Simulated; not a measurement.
# Timings for C2H9GeO: r²SCAN and PBE0

C2H9GeO (SMILES [CH3][GeH]([CH3])[OH2+]) has 13 atoms, and is taken here with a charge of +1 and with spin multiplicity 3, which need not be its ground state. A run at the PBE0/def2-TZVPD level (249 basis functions) took 19 s, on 2 threads of an Intel Xeon 6975P-C (Granite Rapids).

Neighbour distances include: Ge–O 2.08 Å, Ge–C 1.94 Å, Ge–H 1.54 Å, O–H 0.98 Å. Single point, computed with an electronic-structure code. Settings: def2-TZVPD (249 functions); unrestricted. PBE0 took 19 s on 2 threads of an Intel Xeon 6975P-C (Granite Rapids). Result: energy −2233.01442 hartree.

Another geometry was used too. Neighbour distances include: Ge–O 2.18 Å, Ge–C 1.97 Å, Ge–H 1.52 Å, O–H 0.97 Å. Single point, computed with an electronic-structure code. Settings: def2-SVP (119 functions); unrestricted; no search from other starts. r²SCAN-D4 took 2.2 s on 2 threads of an Intel Xeon 6975P-C (Granite Rapids). Result: energy −2232.92728 hartree.

The PBE0/def2-TZVPD run was launched with `dft run input.yaml --threads 2 --pin off --max-ram 4350MiB --events-out events.jsonl --progress --plain --runs-dir runs`.

Times are wall-clock times, each measured once on a host shared with other jobs, which makes it rough. The program was a development build of December 2026, and later builds may differ in speed. Unless noted, its times include a search for a lower state from other starts. Results belong to these settings; their convergence is not shown here.
